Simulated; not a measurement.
# Li16LaNb15O47: results and run times by method

The system is a supercell of composition Li16LaNb15O47. A run at the HSE06 level (79 atoms, 1×1×1 k mesh) needed 78 s, on 8 threads of an Intel Xeon Platinum 8259CL (Cascade Lake), building on an earlier run. Every run below took under five minutes.

Cell: 79 atoms, edges of 11.101 Å, angles of 55.7°, 11.04 Å³ per atom. Single points with forces, run with an electronic-structure code. Settings: no spin polarisation. Each one ran with 8 threads of an Intel Xeon Platinum 8259CL (Cascade Lake).
- PBE (plane waves to 420 eV with PAW (an earlier set); 2×2×2 shifted mesh; started from an earlier run; also populations and analysis of states): 34 s; gap 3.36 eV, largest force 0.175 eV/Å
- r²SCAN (plane waves to 500 eV with PAW (an earlier set); 1×1×1 mesh): 13 s; gap 3.72 eV, largest force 0.290 eV/Å
- HSE06 (plane waves to 420 eV with PAW (an earlier set); 1×1×1 mesh; started from an earlier run; also populations and analysis of states): 78 s; gap 4.78 eV, largest force 0.769 eV/Å

No ratio to PBE is drawn for r²SCAN or HSE06, since the runs differ in settings.

The HSE06 run was launched with `dft run input.yaml --threads 8 --pin off --max-ram 18841MiB --backend cpu --events-out ev --progress --plain --runs-dir out`.

Times are wall-clock times, each measured once on a host shared with other jobs, which makes it rough. The program was a development build of December 2026, and later builds may differ in speed. Gaps lie between the cell's highest filled and lowest empty level on the k mesh. The 1×1×1 mesh is coarse, and a denser one would cost more. Results belong to these settings; their convergence is not shown here.
